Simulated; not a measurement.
# The cost of calculations on C4H10Si2

C4H10Si2 (SMILES C=C1C[SiH2]C[SiH2]1) has 16 atoms, and is taken here as neutral and with spin multiplicity 3, which need not be its ground state. A run at the PBE0/def2-SVPD level (208 basis functions) needed 7.2 s, on 4 threads of an Arm Neoverse V1.

Neighbour distances: Si–C 1.89 to 1.91 Å, C–C 1.34 to 1.52 Å, Si–H 1.49 Å, C–H 1.09 to 1.11 Å. Single point, run with an electronic-structure code. Settings: def2-SVPD (208 functions); unrestricted. PBE0 took 7.2 s on 4 threads of an Arm Neoverse V1. Result: energy −736.55227 hartree.

Another geometry was used too. Neighbour distances: Si–C 1.89 to 1.91 Å, C–C 1.33 to 1.50 Å, Si–H 1.47 Å, C–H 1.08 to 1.09 Å. Single point, run with an electronic-structure code. Settings: def2-SVP (142 functions); unrestricted; no search from other starts. r²SCAN-D4 took 4.2 s on 4 threads of an Arm Neoverse V1. Result: energy −736.82701 hartree.

The PBE0/def2-SVPD run was launched with `dft run input.yaml --threads 4 --pin off --max-ram 7830MiB --events-out events.jsonl --progress --plain --runs-dir runs`.

Times are wall-clock times, each measured once on a shared host, where other jobs can slow it. The times of the program are those of a development build of December 2026. Unless noted, its times include a search for a lower state from other starts. The results hold for the settings shown, and need not be converged.
